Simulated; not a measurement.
# The cost of calculations on AlBSiH6O

AlBSiH6O (SMILES [BH2][AlH][O][SiH3]) has 10 atoms, and is taken here as neutral and with spin multiplicity 1. A run at the CCSD(T)/def2-TZVPP level (230 basis functions) finished in 81 s, on 2 threads of an Arm Neoverse V2. Every run below took under five minutes.

Neighbour distances include: Si–O 1.62 Å, Al–O 1.69 Å, Al–B 2.12 Å, Si–H 1.49 Å. Single points, run with an electronic-structure code. Each one ran with 2 threads of an Arm Neoverse V2.

| Method | Basis | Energy (hartree) | Correlation energy (hartree) | HOMO–LUMO gap (eV) | Dipole (D) | Wall time | Notes |
| --- | --- | --- | --- | --- | --- | --- | --- |
| BLYP-D4 | def2-TZVPP (230 functions) | −635.67933 | – | 2.83 | – | 2.9 s |  |
| revPBE-D4 | def2-TZVPP (230 functions) | −635.56043 | – | 2.82 | – | 2.5 s |  |
| B97M-V | def2-TZVPP (230 functions) | −635.55737 | – | 3.25 | – | 13 s |  |
| r²SCAN-D4 | def2-TZVPP (230 functions) | −635.58593 | – | 3.36 | 0.82 | 6.5 s | also forces |
| BHLYP-D4 | def2-TZVPP (230 functions) | −635.66964 | – | 7.19 | – | 3.6 s |  |
| HSE06-D4 | def2-TZVPP (230 functions) | −635.32009 | – | 4.19 | – | 3.7 s |  |
| PBE0-D4 | def2-TZVPP (230 functions) | −635.33924 | – | 4.97 | – | 3.2 s |  |
| B2PLYP | def2-TZVPP (230 functions) | −635.38585 | – | – | – | 6.5 s | 12 frozen orbitals |
| MP2 | def2-QZVPP (434 functions) | −634.60975 | −0.57405 | – | – | 21 s | 12 frozen orbitals |
| RPA@PBE | def2-TZVPP (230 functions) | −634.92962 | −0.96853 | – | – | 5.5 s | 12 frozen orbitals |
| CCSD(T) | def2-TZVPP (230 functions) | −634.61616 | −0.60257 | – | – | 81 s | 12 frozen orbitals |

On like hardware and at like settings, B2PLYP/def2-TZVPP took about 2.3 times as long as BLYP-D4/def2-TZVPP, RPA@PBE/def2-TZVPP about 1.9 times and CCSD(T)/def2-TZVPP about 28 times. No ratio to BLYP-D4/def2-TZVPP is drawn for r²SCAN-D4/def2-TZVPP or MP2/def2-QZVPP, since the runs differ in settings.

The CCSD(T)/def2-TZVPP run was launched with `dft run in.yaml --threads 2 --pin off --events-out ev --progress --plain --max-ram 4352MiB`.

Times are wall-clock times, each measured once on a shared host, where other jobs can slow it. The program was a development build of December 2026, and later builds may differ in speed. Unless noted, its times include a search for a lower state from other starts. Results belong to these settings; their convergence is not shown here.
